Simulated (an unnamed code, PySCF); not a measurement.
# AlGeH4F: results and run times by method

AlGeH4F has 7 atoms, and is taken here with a charge of +1 and with spin multiplicity 2. A run at the CAM-B3LYP/6-311G** level (112 basis functions) took 60 s in PySCF, on 1 thread of an Arm Neoverse V1.

Neighbour distances: Al–Ge 2.49 Å, Ge–F 1.76 Å, Ge–H 1.55 Å, Al–H 1.58 to 1.59 Å. Single point, computed with PySCF 2.14.0. Settings: 6-311G** (112 functions); unrestricted. CAM-B3LYP took 60 s on 1 thread of an Arm Neoverse V1. Result: energy −2421.41682 hartree.

Neighbour distances: Al–Ge 2.49 Å, Ge–F 1.76 Å, Ge–H 1.55 Å, Al–H 1.58 to 1.59 Å. Single point with forces, computed with the unnamed code. Settings: STO-3G (36 functions); unrestricted; BLYP-D3(BJ)-ATM. Result: energy −2392.96719 hartree.

The CAM-B3LYP/6-311G** run was launched with `OMP_NUM_THREADS=1 python calc.py`.

Each time is the wall time of a single run on a shared host, where other jobs can slow it. The unnamed code was a development build of December 2026. The results hold for the settings shown, and need not be converged.
